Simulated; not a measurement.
# The cost of calculations on InSi47C47

The system is a supercell of composition InSi47C47 with a charge of +1 per cell. A run at the HSE06 level (95 atoms, 1×1×1 shifted k mesh) took 3.2 min, on 8 threads of an Intel Xeon Platinum 8375C (Ice Lake), building on an earlier run. Every run below took under five minutes.

Cell: 95 atoms, edges of 10.718, 10.718 and 10.129 Å, angles of 90°, 90° and 120°, 10.61 Å³ per atom. Single points with forces, run with an electronic-structure code. Settings: a 1×1×1 shifted k mesh; no spin polarisation. Hardware for each run: 8 threads of an Intel Xeon Platinum 8375C (Ice Lake).
- PBE (plane waves to 420 eV with PAW (an earlier set); started from an earlier run): 8.7 s; gap 1.95 eV, largest force 0.012 eV/Å
- r²SCAN (plane waves to 500 eV with PAW (an earlier set)): 22 s; gap 2.16 eV, largest force 0.150 eV/Å
- HSE06 (plane waves to 420 eV with PAW (an earlier set); started from an earlier run; also populations and analysis of states): 3.2 min; gap 2.74 eV, largest force 0.421 eV/Å

No ratio to PBE is drawn for r²SCAN or HSE06, since the runs differ in settings. From PBE to HSE06 the gap goes from 1.95 to 2.74 eV.

The HSE06 run was launched with `dft run input.yaml --threads 8 --pin off --max-ram 19783MiB --backend cpu --events-out ev --progress --plain --runs-dir out`.

Times are wall-clock times, each measured once on a shared host, where other jobs can slow it. The program was a development build of December 2026, and later builds may differ in speed. Gaps lie between the cell's highest filled and lowest empty level on the k mesh. Results belong to these settings; their convergence is not shown here.
